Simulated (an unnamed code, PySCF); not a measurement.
# The cost of calculations on C3H3Br

C3H3Br (SMILES C#CCBr) has 7 atoms, and is taken here as neutral and with spin multiplicity 1. A run at the MP2/6-31G* level (80 basis functions) finished in 16 s in PySCF, on 1 thread of an Intel Xeon at 2.7 GHz.

Neighbour distances at the start: C–Br 1.99 Å, C–C 1.22 to 1.44 Å, C–H 1.08 to 1.11 Å. Geometry optimisations, computed with the unnamed code.

| Method | Basis | Energy (hartree) | Dipole (D) | Hardware |
| --- | --- | --- | --- | --- |
| PBE-D4 | def2-SVP (89 functions) | −2689.26724 | 1.57 | 2 threads, AMD EPYC 9R45 (Zen 5) |
| r²SCAN-D4 | def2-TZVPP (183 functions) | −2690.15967 | 1.76 | 4 threads, Arm Neoverse V1 |
| HF | def2-SVP (89 functions) | −2687.29152 | 1.79 | 2 threads, AMD EPYC 9R45 (Zen 5) |
| B3LYP-D4 | def2-TZVPP (183 functions) | −2690.28924 | 1.71 | 4 threads, Arm Neoverse V1 |
| PBE0-D4 | def2-TZVPP (183 functions) | −2689.80739 | 1.64 | 4 threads, Intel Xeon Platinum 8488C (Sapphire Rapids) |

No ratio to PBE-D4/def2-SVP is drawn for r²SCAN-D4/def2-TZVPP, B3LYP-D4/def2-TZVPP or PBE0-D4/def2-TZVPP, since the runs differ in hardware and settings.

Another geometry was used too. Neighbour distances: C–Br 1.98 Å, C–C 1.20 to 1.44 Å, C–H 1.05 to 1.09 Å. Single points with forces, computed with PySCF 2.14.0. Each one ran with 1 thread of an Intel Xeon at 2.7 GHz.

| Method | Basis | Energy (hartree) | Correlation energy (hartree) | HOMO–LUMO gap (eV) | Dipole (D) | Wall time | Notes |
| --- | --- | --- | --- | --- | --- | --- | --- |
| BP86 | def2-SVPD (125 functions) | −2690.08222 | – | 4.64 | 1.65 | 55 s |  |
| r²SCAN | def2-SVP (89 functions) | −2689.71803 | – | 5.17 | 1.66 | 44 s |  |
| HF | def2-SVP (89 functions) | −2687.29025 | – | 13.79 | 1.81 | 8.4 s |  |
| PBE0 | def2-SVP (89 functions) | −2689.35991 | – | 7.00 | 1.60 | 30 s |  |
| MP2 | 6-31G* (80 functions) | −2688.00073 | −0.62406 | – | – | 16 s | 12 frozen orbitals |

At the same numerical settings on the same kind of machine, PBE0/def2-SVP took about 0.68 times as long as r²SCAN/def2-SVP. A ratio under one can come from fewer iterations or a quieter host. No ratio to r²SCAN/def2-SVP is drawn for MP2/6-31G*, since the runs differ in settings.

The MP2/6-31G* run was launched with `OMP_NUM_THREADS=1 python calc.py`.

Each time is the wall time of a single run on a host shared with other jobs, which makes it rough. The unnamed code was a development build of December 2026. The results hold for the settings shown, and need not be converged.
